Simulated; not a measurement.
How long does CCSD(T) take for AlGeSi?

AlGeSi has 3 atoms, and is taken here with a charge of +1 and with spin multiplicity 3, which need not be its ground state. A run at the CCSD(T)/cc-pVTZ level (111 basis functions) finished in 28 s, on one NVIDIA H100 GPU and 2 threads of an AMD EPYC 7R13 (Zen 3). Every run below took under a minute.

Neighbour distances: Ge–Si 2.30 Å, Al–Ge 2.51 Å, Al–Si 2.46 Å. Single points, run with an electronic-structure code. Settings: cc-pVTZ (111 functions); unrestricted.

Method   Energy (hartree)  Correlation energy (hartree)  Wall time  Hardware                                            Notes
PBE      −2608.04559       –                             3.8 s      1 × NVIDIA H100 + 2 threads, AMD EPYC 7R13 (Zen 3)
B97M-V   −2608.10784       –                             8.5 s      1 × NVIDIA H100 + 2 threads, AMD EPYC 7R13 (Zen 3)
r²SCAN   −2608.56844       –                             7.0 s      1 × NVIDIA H100 + 2 threads, AMD EPYC 7R13 (Zen 3)
HF       −2605.95511       –                             43 s       1 thread, AMD EPYC 7R13 (Zen 3)
B3LYP    −2608.71199       –                             4.2 s      1 × NVIDIA H100 + 2 threads, AMD EPYC 7R13 (Zen 3)
PBE0     −2608.13641       –                             2.3 s      1 × NVIDIA H100 + 2 threads, AMD EPYC 7R13 (Zen 3)
ωB97M-V  −2608.48326       –                             7.0 s      1 × NVIDIA H100 + 2 threads, AMD EPYC 7R13 (Zen 3)
B2PLYP   −2607.98707       –                             3.7 s      1 × NVIDIA H100 + 2 threads, AMD EPYC 7R13 (Zen 3)  24 frozen orbitals
RPA@PBE  −2606.33555       −0.42516                      4.5 s      1 × NVIDIA H100 + 2 threads, AMD EPYC 7R13 (Zen 3)  24 frozen orbitals
CCSD(T)  −2606.21376       −0.26064                      28 s       1 × NVIDIA H100 + 2 threads, AMD EPYC 7R13 (Zen 3)  24 frozen orbitals

No ratio to PBE is drawn for the higher levels, because of searches for a lower state. Some correlated runs don't start from the lowest Hartree–Fock determinant. ⟨S²⟩ of the unrestricted determinant reaches 2.78, against 2.00 for a pure spin state. The T1 diagnostic reaches 0.088, so coupled cluster is less dependable here than usual.

The CCSD(T) run was launched with:
    dft run in.yaml --threads 2 --pin off --events-out ev --progress --plain --max-ram 16896MiB --backend cuda --devices 0, --max-vram 18GiB

Times are wall-clock times, each measured once on a host shared with other jobs, which makes it rough. Other jobs may have used the GPU too. The times of the program are those of a development build of December 2026. Unless noted, its times include a search for a lower state from other starts. The results hold for the settings shown, and need not be converged.
